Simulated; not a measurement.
# Timings for C2HKS: HF and r²SCAN

C2HKS (SMILES S=[C]1[CH+][K-]1) has 5 atoms, and is taken here as neutral and with spin multiplicity 1. A run at the r²SCAN-D4/def2-SVP level (75 basis functions) took 1.9 s, on 1 thread of an Arm Neoverse V2. Every run below took under ten seconds.

Neighbour distances: K–C 2.67 to 3.16 Å, C–S 1.61 Å, C–C 1.24 Å, C–H 1.06 Å. Single points, computed with an electronic-structure code. Each run used 1 thread of an Arm Neoverse V2.

| Method | Basis | Energy (hartree) | Wall time | Notes |
| --- | --- | --- | --- | --- |
| r²SCAN-D4 | def2-SVP (75 functions) | −1074.53306 | 1.9 s | no search from other starts |
| HF | STO-3G (33 functions) | −1061.53936 | 0.16 s |  |

No ratio is drawn from the two times, since the runs differ in settings.

The r²SCAN-D4/def2-SVP run was launched with `dft run input.yaml --threads 1 --pin off --max-ram 2610MiB --events-out events.jsonl --progress --plain --runs-dir runs`.

Times are wall-clock times, each measured once on a shared host, where other jobs can slow it. The program was a development build of December 2026, and later builds may differ in speed. Unless noted, its times include a search for a lower state from other starts. Results belong to these settings; their convergence is not shown here.
